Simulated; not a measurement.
# Timings for ZrO2: PBE, CCSDT(Q) and more

ZrO2 has 3 atoms, and is taken here as neutral and with spin multiplicity 5, which need not be its ground state. A run at the CCSDT(Q)/def2-SVP level (59 basis functions) needed 2.5 min, on one NVIDIA H100 GPU and 2 threads of an AMD EPYC 7R13 (Zen 3).

Neighbour distances: Zr–O 1.81 Å. Single points, run with an electronic-structure code. Settings: def2-SVP (59 functions); unrestricted; core potential.

| Method | Energy (hartree) | Correlation energy (hartree) | Wall time | Hardware | Notes |
| --- | --- | --- | --- | --- | --- |
| PBE | −197.04849 | – | 19 s | 1 thread, AMD EPYC 7R13 (Zen 3) |  |
| r²SCAN | −197.13230 | – | 1.8 min | 1 thread, AMD EPYC 7R13 (Zen 3) |  |
| HF | −196.00914 | – | 6.0 s | 1 thread, AMD EPYC 7R13 (Zen 3) |  |
| B3LYP | −197.18863 | – | 18 s | 1 thread, AMD EPYC 7R13 (Zen 3) |  |
| PBE0 | −197.00577 | – | 32 s | 1 thread, AMD EPYC 7R13 (Zen 3) |  |
| ωB97M-V | −197.04137 | – | 2.8 min | 1 thread, AMD EPYC 7R13 (Zen 3) |  |
| B2PLYP | −196.88125 | – | 19 s | 1 thread, AMD EPYC 7R13 (Zen 3) | 6 frozen orbitals |
| RPA@PBE | −196.58011 | −0.74022 | 15 s | 1 thread, AMD EPYC 7R13 (Zen 3) | 6 frozen orbitals |
| CCSD(T) | −196.38643 | −0.37729 | 1.8 min | 1 thread, AMD EPYC 7R13 (Zen 3) | 6 frozen orbitals |
| CCSDT(Q) | −196.38932 | −0.38017 | 2.5 min | 1 × NVIDIA H100 + 2 threads, AMD EPYC 7R13 (Zen 3) | 6 frozen orbitals |

No ratio to PBE is drawn for the higher levels, because of different hardware or searches for a lower state. CCSDT(Q) lies 2.89 millihartree below CCSD(T).

Another geometry was used too. Neighbour distances: Zr–O 1.99 Å. Single points, run with an electronic-structure code. Settings: def2-TZVP (102 functions); unrestricted; no search from other starts; core potential; started from an earlier run. Each one ran with 4 threads of an Intel Xeon Platinum 8581C (Emerald Rapids).

| Method | Energy (hartree) | Correlation energy (hartree) | Wall time | Notes |
| --- | --- | --- | --- | --- |
| PBE-D4 | −197.28042 | – | 3.2 s |  |
| MP2 | −196.89212 | −0.61743 | 0.80 s | 2 frozen orbitals |

No cost ratio is given, because of a start from an earlier run.

The CCSDT(Q)/def2-SVP run was launched with `dft run in.yaml --threads 2 --pin off --events-out ev --progress --plain --max-ram 23808MiB --backend cuda --devices 0, --max-vram 18GiB`.

Each time is the wall time of a single run on a shared host, where other jobs can slow it. Other jobs may have used the GPU too. The program was a development build of December 2026, and later builds may differ in speed. Unless noted, its times include a search for a lower state from other starts. The results hold for the settings shown, and need not be converged.
